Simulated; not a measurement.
# CHAlB at 3 levels of theory: results, times and hardware

CHAlB (SMILES B=[C][Al]) has 4 atoms, and is taken here as neutral and with spin multiplicity 2. A run at the CCSD(T)/def2-TZVPP level (118 basis functions) finished in 9.6 s, on 2 threads of an Arm Neoverse V2. Every run below took under ten seconds.

Neighbour distances: Al–C 1.81 Å, B–C 1.38 Å, B–H 1.17 Å. Single points, run with an electronic-structure code. Settings: unrestricted. Each run used 2 threads of an Arm Neoverse V2.

| Method | Basis | Energy (hartree) | Correlation energy (hartree) | Dipole (D) | Wall time | Notes |
| --- | --- | --- | --- | --- | --- | --- |
| PBE0 | def2-TZVPD (126 functions) | −305.68015 | – | 3.11 | 3.0 s | also forces |
| CCSD(T) | def2-TZVPP (118 functions) | −305.28603 | −0.33210 | – | 9.6 s | 7 frozen orbitals |

No ratio is drawn from the two times, since the runs differ in settings. The T1 diagnostic reaches 0.057, so coupled cluster is less dependable here than usual.

Another geometry was used too. Neighbour distances: Al–C 1.87 Å, B–C 1.37 Å, B–H 1.15 Å. Single point, computed with an electronic-structure code. Settings: def2-SVP (51 functions); unrestricted; no search from other starts. r²SCAN-D4 took 1.0 s on 2 threads of an Arm Neoverse V2. Result: energy −305.64787 hartree.

The CCSD(T)/def2-TZVPP run was launched with `dft run input.yaml --threads 2 --pin off --max-ram 4350MiB --events-out events.jsonl --progress --plain --runs-dir runs`.

Each time is the wall time of a single run on a host shared with other jobs, which makes it rough. The program was a development build of December 2026, and later builds may differ in speed. Unless noted, its times include a search for a lower state from other starts. Results belong to these settings; their convergence is not shown here.
